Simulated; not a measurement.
# What PBE and r²SCAN cost for LaTlS2

The system is a crystal of composition LaTlS2. A run at the r²SCAN level (8 atoms, 6×6×4 k mesh) needed 41 s, on 1 thread of an Intel Xeon at 2.3 GHz. Every run below took under five minutes.

Cell: 8 atoms, space group Pmmn, edges of 4.279, 6.005 and 9.227 Å, angles of 90°, 29.64 Å³ per atom. Single points with forces and stress, computed with an electronic-structure code. Settings: no spin polarisation. Hardware for each run: 1 thread of an Intel Xeon at 2.3 GHz.

| Method | Basis | k mesh | Gap (eV) | Pressure (GPa) | Largest force (eV/Å) | Wall time |
| --- | --- | --- | --- | --- | --- | --- |
| PBE | PAW, 420 eV | 4×2×2 | 1.70 | 0.3 | 0.230 | 5.5 s |
| r²SCAN | PAW, 500 eV | 6×6×4 | 1.96 | −0.3 | 0.055 | 41 s |

No cost ratio is given, since the runs differ in settings.

Starting cell: 8 atoms, space group Pmmn, edges of 4.212, 5.920 and 8.953 Å, angles of 90°, 27.91 Å³ per atom. Relaxation of cell and atoms, run with an electronic-structure code. Settings: plane waves to 500 eV with PAW; a 6×4×4 k mesh; no spin polarisation. r²SCAN+rVV10 took 1.9 min on 4 threads of an Arm Neoverse V1. Result: relaxed volume 28.72 Å³/atom, gap 1.71 eV.

The r²SCAN run was launched with `dft run input.yaml --threads 1 --pin off --max-ram 2560MiB --backend cpu --events-out ev --progress --plain --runs-dir out`.

Times are wall-clock times, each measured once on a host shared with other jobs, which makes it rough. The times of the program are those of a development build of December 2026. Gaps are read on the k mesh, which can miss the band edges. Results belong to these settings; their convergence is not shown here.
